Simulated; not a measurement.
BeBr: results and run times by method

BeBr has 2 atoms, and is taken here as neutral and with spin multiplicity 4, which need not be its ground state. A run at the CCSD(T)/def2-QZVPP level (125 basis functions) took 79 s, on 1 thread of an Arm Neoverse V2. Every run below took under five minutes.

Neighbour distances: Be–Br 2.42 Å. Single points, run with an electronic-structure code. Settings: def2-QZVPP (125 functions). Each one ran with 1 thread of an Arm Neoverse V2.

Method   Energy (hartree)  Correlation energy (hartree)  Wall time  Notes
BLYP     −2588.77601       –                             13 s       unrestricted
PBE      −2588.33692       –                             12 s       unrestricted
B97M-V   −2588.29869       –                             49 s       unrestricted
r²SCAN   −2588.73112       –                             41 s       unrestricted
HF       −2586.96032       –                             11 s       unrestricted
B3LYP    −2588.78784       –                             16 s       unrestricted
PBE0     −2588.43103       –                             11 s       unrestricted
ωB97M-V  −2588.58719       –                             24 s       unrestricted
B2PLYP   −2588.31707       –                             16 s       15 frozen orbitals; unrestricted
CCSD(T)  −2587.15095       −0.19611                      79 s       15 frozen orbitals; restricted open-shell

No ratio to PBE is drawn for the higher levels, because of different settings or searches for a lower state.

The CCSD(T) run was launched with:
    dft run in.yaml --threads 1 --pin off --events-out ev --progress --plain --max-ram 2393MiB

Times are wall-clock times, each measured once on a host shared with other jobs, which makes it rough. The times of the program are those of a development build of December 2026. Unless noted, its times include a search for a lower state from other starts. Results belong to these settings; their convergence is not shown here.
